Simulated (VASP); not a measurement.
# HfSnO3: results and run times by method

The system is a crystal of composition HfSnO3. A run at the r²SCAN level (5 atoms, 7×7×7 k mesh) needed 1.7 min in VASP, with 1 MPI rank on an Intel Xeon Platinum 8375C (Ice Lake).

Cell: 5 atoms, space group Pm-3m, edges of 4.107 Å, angles of 90°, 13.85 Å³ per atom. Single point, run with VASP 6.6.1. Settings: plane waves to 600 eV with PAW (Hf_pv, O, Sn_d); an 8×8×8 k mesh; no spin polarisation. PBEsol took 66 s with 1 MPI rank on an AMD EPYC 7R13 (Zen 3). Result: gap 1.70 eV, pressure −1.8 GPa.

Another cell: 5 atoms, space group Pm-3m, edges of 3.964 Å, angles of 90°, 12.45 Å³ per atom. Single point, computed with VASP 6.6.1. Settings: plane waves to 660 eV with PAW (Hf_pv, O, Sn_d); a 7×7×7 k mesh; no spin polarisation. r²SCAN took 1.7 min with 1 MPI rank on an Intel Xeon Platinum 8375C (Ice Lake). Result: gap 2.61 eV, pressure 24.3 GPa.

The time of r²SCAN includes a first step with PBE, which took 28 s.

Each step of the r²SCAN run was launched with `mpirun -np 1 vasp_std > vasp.out`.

Times are wall-clock times, each measured once on a shared host, where other jobs can slow it. Gaps are read on the k mesh, which can miss the band edges. Results belong to these settings; their convergence is not shown here.
